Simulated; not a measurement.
# KSe3 at 2 levels of theory: results, times and hardware

The system is a crystal of composition KSe3. A run at the r²SCAN level (8 atoms, 4×4×4 k mesh) took 83 s, on 1 thread of an Arm Neoverse V1. Every run below took under five minutes.

Cell: 8 atoms, space group C2, edges of 6.466, 6.466 and 8.354 Å, angles of 109.4°, 109.4° and 50.1°, 31.15 Å³ per atom. Single points with forces and stress, run with an electronic-structure code. Settings: a 4×4×4 k mesh; no spin polarisation.
- PBE (plane waves to 420 eV with PAW): 27 s on 1 thread of an Intel Xeon Platinum 8259CL (Cascade Lake); gap 0.20 eV, pressure −0.1 GPa, largest force 0.123 eV/Å
- r²SCAN (plane waves to 500 eV with PAW): 83 s on 1 thread of an Arm Neoverse V1; gap 0.26 eV, pressure −1.1 GPa, largest force 0.414 eV/Å

No cost ratio is given, since the runs differ in hardware and settings.

The r²SCAN run was launched with `dft run input.yaml --threads 1 --pin off --max-ram 3072MiB --backend cpu --events-out ev --progress --plain --runs-dir out`.

Each time is the wall time of a single run on a host shared with other jobs, which makes it rough. The program was a development build of December 2026, and later builds may differ in speed. Gaps are read on the k mesh, which can miss the band edges. The results hold for the settings shown, and need not be converged.
